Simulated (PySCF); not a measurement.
# The cost of calculations on C6H2FNOS

C6H2FNOS (SMILES N#Cc1coc(F)cc1=S) has 12 atoms, and is taken here as neutral and with spin multiplicity 1. An NMR calculation at the PBE0/pcSseg-1 level (187 basis functions) finished in 29 s in PySCF, on 1 thread of an Arm Neoverse V2.

Neighbour distances include: C–S 1.64 Å, C–F 1.33 Å, C–O 1.34 Å, C–N 1.14 Å. NMR calculations, computed with PySCF 2.14.0 (with in-house routines). Settings: density fitting. Each one ran with 1 thread of an Arm Neoverse V2.
- OPBE (3-21G, 98 functions): 12 s; mean C shielding 85.7 ppm, mean H shielding 25.75 ppm, HOMO–LUMO gap 2.06 eV
- PBE0 (pcSseg-1, 187 functions; also field gradients and a triplet excitation): 29 s; mean C shielding 38.5 ppm, mean H shielding 24.28 ppm, HOMO–LUMO gap 3.91 eV

No ratio is drawn from the two times, since the runs differ in settings.

Times are wall-clock times, each measured once on a host shared with other jobs, which makes it rough. The results hold for the settings shown, and need not be converged.
